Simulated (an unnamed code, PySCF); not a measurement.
CH8B2SSi: results and run times by method

CH8B2SSi (SMILES BCBS[SiH3]) has 13 atoms, and is taken here as neutral and with spin multiplicity 1. An NMR calculation at the B3LYP/pcSseg-1 level (139 basis functions) needed 9.1 s in PySCF, on 1 thread of an Arm Neoverse V2.

Neighbour distances include: Si–S 2.17 Å, B–S 1.80 Å, B–C 1.56 to 1.57 Å, Si–H 1.49 Å. NMR calculations, computed with PySCF 2.14.0 (with in-house routines). Settings: pcSseg-1 (139 functions); density fitting.

Method  Mean C shielding (ppm)  Mean H shielding (ppm)  HOMO–LUMO gap (eV)  Wall time  Hardware
KT2     124.5                   25.63                   4.03                14 s       1 thread, Arm Neoverse V2
PBE     118.6                   25.53                   4.00                13 s       1 thread, Arm Neoverse V2
B3LYP   124.0                   26.00                   5.61                9.1 s      1 thread, Arm Neoverse V2
PBE0    128.3                   25.75                   6.03                5.3 s      1 thread, AMD EPYC 9R45 (Zen 5)

With matching settings and hardware, B3LYP took about 0.73 times as long as PBE. A ratio under one can come from fewer iterations or a quieter host. No ratio to PBE is drawn for PBE0, since the runs differ in hardware.

Another geometry was used too. Neighbour distances include: Si–S 2.16 Å, B–S 1.76 Å, B–C 1.56 to 1.59 Å, Si–H 1.45 to 1.46 Å. Single point, computed with the unnamed code. Settings: def2-SVP (118 functions); no search from other starts. r²SCAN-D4 result: energy −779.91932 hartree.

The r²SCAN-D4/def2-SVP run was launched with:
    dft run input.yaml --threads 2 --pin off --max-ram 4350MiB --events-out events.jsonl --progress --plain --runs-dir runs

Times are wall-clock times, each measured once on a host shared with other jobs, which makes it rough. Results belong to these settings; their convergence is not shown here.
